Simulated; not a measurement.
Al2N2H4: results and run times by method

Al2N2H4 has 8 atoms, and is taken here as neutral and with spin multiplicity 1. A run at the CCSD(T)/def2-TZVP level (160 basis functions) took 45 s, on 2 threads of an AMD EPYC (Zen 3). Every run below took under a minute.

Neighbour distances: Al–Al 2.54 Å, Al–N 1.81 Å, Al–H 1.58 Å, N–H 1.01 Å. Single points, run with an electronic-structure code. Hardware for each run: 2 threads of an AMD EPYC (Zen 3).

Method   Basis                       Energy (hartree)  Correlation energy (hartree)  HOMO–LUMO gap (eV)  Wall time  Notes
PBE0     def2-TZVPD (196 functions)  −596.58001        –                             6.06                17 s       also forces
CCSD(T)  def2-TZVP (160 functions)   −595.84334        −0.60816                      –                   45 s       12 frozen orbitals

No ratio is drawn from the two times, since the runs differ in settings.

Another geometry was used too. Neighbour distances: Al–Al 2.54 Å, Al–N 1.83 Å, Al–H 1.52 Å, N–H 1.01 Å. Single point, computed with an electronic-structure code. Settings: def2-SVP (84 functions); no search from other starts. r²SCAN-D4 took 3.9 s on 2 threads of an AMD EPYC (Zen 3). Result: energy −596.51610 hartree, HOMO–LUMO gap 4.41 eV.

The CCSD(T)/def2-TZVP run was launched with:
    dft run input.yaml --threads 2 --pin off --max-ram 4350MiB --events-out events.jsonl --progress --plain --runs-dir runs

Each time is the wall time of a single run on a shared host, where other jobs can slow it. The program was a development build of December 2026, and later builds may differ in speed. Unless noted, its times include a search for a lower state from other starts. The results hold for the settings shown, and need not be converged.
